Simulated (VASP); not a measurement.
# Timings for Nb: PBEsol and r²SCAN

The system is a crystal of composition Nb. A relaxation of cell and atoms at the r²SCAN level (2 atoms, 22×22×22 k mesh) finished in 83 min in VASP, with 1 MPI rank on an AMD EPYC (Zen 5).

Starting cell: 2 atoms, space group I4_1/amd, edges of 3.911 Å, angles of 97.4°, 97.4° and 137.8°, 18.74 Å³ per atom. Relaxations of cell and atoms, run with VASP 6.6.1. Settings: a 22×22×22 k mesh; no spin polarisation.
- PBEsol (plane waves to 500 eV with PAW (Nb_sv)): 19 min with 1 MPI rank on an Intel Xeon 6975P-C (Granite Rapids); relaxed volume 18.43 Å³/atom, no gap
- r²SCAN (plane waves to 600 eV with PAW (Nb_sv)): 83 min with 1 MPI rank on an AMD EPYC (Zen 5); relaxed volume 19.00 Å³/atom, no gap

No cost ratio is given, since the runs differ in hardware and settings. The time of r²SCAN includes a first step with PBE, which took 5.7 min.

Each step of the r²SCAN run was launched with `mpirun -np 1 vasp_std > vasp.out`.

Each time is the wall time of a single run on a shared host, where other jobs can slow it. The results hold for the settings shown, and need not be converged.
